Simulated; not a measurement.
# Timings for Cu16In15GaSe32: r²SCAN and HSE06

The system is a periodic cell of composition Cu16In15GaSe32. A run at the HSE06 level (64 atoms, 1×1×1 k mesh) took 74 s, on one NVIDIA GB300 GPU and 8 threads of an Arm Neoverse V2. Every run below took under five minutes.

Cell: 64 atoms, edges of 11.495, 11.497 and 11.572 Å, angles of 90°, 23.90 Å³ per atom. Single points with forces, populations and analysis of states, computed with an electronic-structure code. Settings: a 1×1×1 k mesh; no spin polarisation. Hardware for each run: one NVIDIA GB300 GPU and 8 threads of an Arm Neoverse V2.

| Method | Basis | Gap (eV) | Largest force (eV/Å) | Wall time |
| --- | --- | --- | --- | --- |
| r²SCAN | PAW, 500 eV | 0.05 | 0.359 | 8.0 s |
| HSE06 | PAW, 420 eV | 0.80 | 0.637 | 74 s |

No ratio is drawn from the two times, since the runs differ in settings.

The HSE06 run was launched with `dft run in.yaml --threads 8 --pin off --max-ram 118750MiB --runs-dir r --events-out ev --progress --plain --backend cuda --devices 0,`.

Each time is the wall time of a single run on a host shared with other jobs, which makes it rough. Other jobs may have used the GPU too. The times of the program are those of a development build of December 2026. Gaps are read on the k mesh, which can miss the band edges. Results belong to these settings; their convergence is not shown here.
